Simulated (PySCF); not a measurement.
# LuCl4 at 2 levels of theory: results, times and hardware

LuCl4 has 5 atoms, and is taken here with a charge of −1 and with spin multiplicity 1. A run at the M06-L level (105 basis functions) took 10 s in PySCF, on 2 threads of an Arm Neoverse V1, building on an earlier run. Every run below took under a minute.

Neighbour distances: Lu–Cl 2.48 Å. Single points with forces, run with PySCF 2.14.0. Settings: Lu lcecp-1-SVP with ECP60, Cl def2-SVP (105 functions); density fitting; 14 f electrons in the core, outside the multiplicity; started from an earlier run. Each run used 2 threads of an Arm Neoverse V1.

| Method | Energy (hartree) | HOMO–LUMO gap (eV) | Wall time |
| --- | --- | --- | --- |
| PBE | −1879.92496 | 6.12 | 7.5 s |
| M06-L | −1880.71867 | 7.08 | 10 s |

No cost ratio is given, because of a start from an earlier run.

The M06-L run was launched with `OMP_NUM_THREADS=2 python run.py`.

Each time is the wall time of a single run on a shared host, where other jobs can slow it. Results belong to these settings; their convergence is not shown here.
